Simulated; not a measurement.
# Timings for Si16C15As: PBE, HSE06 and more

The system is a supercell of composition Si16C15As with a charge of +1 per cell. A run at the HSE06 level (32 atoms, 1×1×1 shifted k mesh) took 5.8 s, on 8 threads of an Intel Xeon 6975P-C (Granite Rapids), building on an earlier run. Every run below took under ten seconds.

Cell: 32 atoms, edges of 7.586 Å, angles of 109.5°, 10.50 Å³ per atom. Single points with forces, computed with an electronic-structure code. Settings: a 1×1×1 shifted k mesh; no spin polarisation. Hardware for each run: 8 threads of an Intel Xeon 6975P-C (Granite Rapids).

| Method | Basis | Gap (eV) | Largest force (eV/Å) | Wall time | Notes |
| --- | --- | --- | --- | --- | --- |
| LDA | PAW (an earlier set), 420 eV | 3.27 | 0.076 | 1.0 s |  |
| PBE | PAW (an earlier set), 550 eV | 3.33 | 0.023 | 1.2 s |  |
| r²SCAN | PAW (an earlier set), 500 eV | 3.77 | 0.195 | 1.6 s |  |
| HSE06 | PAW (an earlier set), 420 eV | – | 0.080 | 5.8 s | started from an earlier run; also populations and analysis of states |

No ratio to PBE is drawn for r²SCAN or HSE06, since the runs differ in settings. At one k point in this cell, the results of HSE06 may be off.

The HSE06 run was launched with `dft run input.yaml --threads 8 --pin off --max-ram 18841MiB --backend cpu --events-out ev --progress --plain --runs-dir out`.

Each time is the wall time of a single run on a shared host, where other jobs can slow it. The program was a development build of December 2026, and later builds may differ in speed. Gaps lie between the cell's highest filled and lowest empty level on the k mesh. The 1×1×1 mesh is coarse, and a denser one would cost more. The results hold for the settings shown, and need not be converged.
